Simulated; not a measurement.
# Si3H3F2: results and run times by method

Si3H3F2 has 8 atoms, and is taken here with a charge of +1 and with spin multiplicity 1. A run at the r²SCAN-D4/def2-SVP level (97 basis functions) took 6.6 s, on 1 thread of an AMD EPYC (Zen 3).

Neighbour distances: Si–Si 2.29 Å, Si–F 1.60 to 1.73 Å, Si–H 1.47 to 1.49 Å. No bond of normal length joins SiHF and Si2H2F, which come within 2.38 Å. Single points, run with an electronic-structure code. Hardware for each run: 1 thread of an AMD EPYC (Zen 3).

| Method | Basis | Energy (hartree) | HOMO–LUMO gap (eV) | Wall time | Notes |
| --- | --- | --- | --- | --- | --- |
| r²SCAN-D4 | def2-SVP (97 functions) | −1069.03101 | 1.39 | 6.6 s | no search from other starts |
| HF | STO-3G (40 functions) | −1054.36357 | – | 0.84 s |  |

No cost ratio is given, since the runs differ in settings.

The r²SCAN-D4/def2-SVP run was launched with `dft run input.yaml --threads 1 --pin off --max-ram 2610MiB --events-out events.jsonl --progress --plain --runs-dir runs`.

Each time is the wall time of a single run on a host shared with other jobs, which makes it rough. The times of the program are those of a development build of December 2026. Unless noted, its times include a search for a lower state from other starts. The results hold for the settings shown, and need not be converged.
